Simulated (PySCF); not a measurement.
Timings for C4H9S: OPBE and PBE0

C4H9S (SMILES [CH2]CSCC) has 14 atoms, and is taken here as neutral and with spin multiplicity 2. A run at the PBE0-D3(BJ)/def2-TZVP level (215 basis functions) finished in 24 s in PySCF, on 1 thread of an Arm Neoverse V1. Every run below took under a minute.

Neighbour distances: C–S 1.82 to 1.85 Å, C–C 1.47 to 1.52 Å, C–H 1.09 to 1.10 Å. Single points, run with PySCF 2.14.0 (with in-house routines). Settings: def2-TZVP (215 functions); unrestricted; density fitting. Each one ran with 1 thread of an Arm Neoverse V1.

Method       Energy (hartree)  Dipole (D)  Wall time
OPBE         −555.95053        1.44        30 s
PBE0-D3(BJ)  −555.71485        1.49        24 s

On like hardware and at like settings, PBE0-D3(BJ) took about 0.79 times as long as OPBE. A ratio under one can come from fewer iterations or a quieter host.

Times are wall-clock times, each measured once on a shared host, where other jobs can slow it. The results hold for the settings shown, and need not be converged.
